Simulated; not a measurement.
# NaZnNH at 6 levels of theory: results, times and hardware

NaZnNH has 4 atoms, and is taken here with a charge of −1 and with spin multiplicity 1. A run at the CCSD(T)/def2-TZVPPD level (156 basis functions) finished in 1.8 min, on 2 threads of an Arm Neoverse V1. Every run below took under five minutes.

Neighbour distances: Na–Zn 2.87 Å, Zn–N 1.81 Å, N–H 1.03 Å. Single points, computed with an electronic-structure code. Settings: def2-TZVPPD (156 functions). Hardware for each run: 2 threads of an Arm Neoverse V1.
- PBE-D4: 13 s; energy −1996.60161 hartree
- r²SCAN-D4: 20 s; energy −1996.95794 hartree
- B3LYP-D4: 3.4 s; energy −1997.10704 hartree
- PBE0-D4: 3.5 s; energy −1996.61396 hartree, HOMO–LUMO gap 1.82 eV
- ωB97M-V: 15 s; energy −1996.88838 hartree
- CCSD(T) (11 frozen orbitals): 1.8 min; energy −1995.55178 hartree, correlation energy −0.93503 hartree

On like hardware and at like settings, r²SCAN-D4 took about 1.6 times as long as PBE-D4, ωB97M-V about 1.2 times and CCSD(T) about 8.5 times.

The CCSD(T) run was launched with `dft run in.yaml --threads 2 --pin off --events-out ev --progress --plain --max-ram 4352MiB`.

Times are wall-clock times, each measured once on a shared host, where other jobs can slow it. The times of the program are those of a development build of December 2026. Unless noted, its times include a search for a lower state from other starts. Results belong to these settings; their convergence is not shown here.
